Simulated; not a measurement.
# Timings for AlBNH3F: r²SCAN, CCSD(T) and more

AlBNH3F (SMILES N[BH][Al+][F]) has 7 atoms, and is taken here with a charge of +1 and with spin multiplicity 1. A run at the CCSD(T)/def2-TZVP level (148 basis functions) needed 13 s, on 1 thread of an Intel Xeon 6975P-C (Granite Rapids). Every run below took under a minute.

Neighbour distances include: Al–F 1.62 Å, Al–B 2.07 Å, B–N 1.36 Å, N–H 1.01 to 1.02 Å. Single points, run with an electronic-structure code. Hardware for each run: 1 thread of an Intel Xeon 6975P-C (Granite Rapids).

| Method | Basis | Energy (hartree) | HOMO–LUMO gap (eV) | Wall time | Notes |
| --- | --- | --- | --- | --- | --- |
| r²SCAN-D4 | def2-SVP (75 functions) | −423.15834 | 5.23 | 0.83 s | no search from other starts |
| HF | STO-3G (27 functions) | −416.84117 | – | 0.10 s |  |

No cost ratio is given, since the runs differ in settings.

Another geometry was used too. Neighbour distances include: Al–F 1.65 Å, Al–B 2.16 Å, B–N 1.37 Å, N–H 1.02 to 1.03 Å. Single point, computed with an electronic-structure code. Settings: def2-TZVP (148 functions). CCSD(T) (8 frozen orbitals) took 13 s on 1 thread of an Intel Xeon 6975P-C (Granite Rapids). Result: energy −422.81412 hartree, correlation energy −0.65023 hartree.

The CCSD(T)/def2-TZVP run was launched with `dft run input.yaml --threads 1 --pin off --max-ram 2610MiB --events-out events.jsonl --progress --plain --runs-dir runs`.

Each time is the wall time of a single run on a host shared with other jobs, which makes it rough. The program was a development build of December 2026, and later builds may differ in speed. Unless noted, its times include a search for a lower state from other starts. The results hold for the settings shown, and need not be converged.
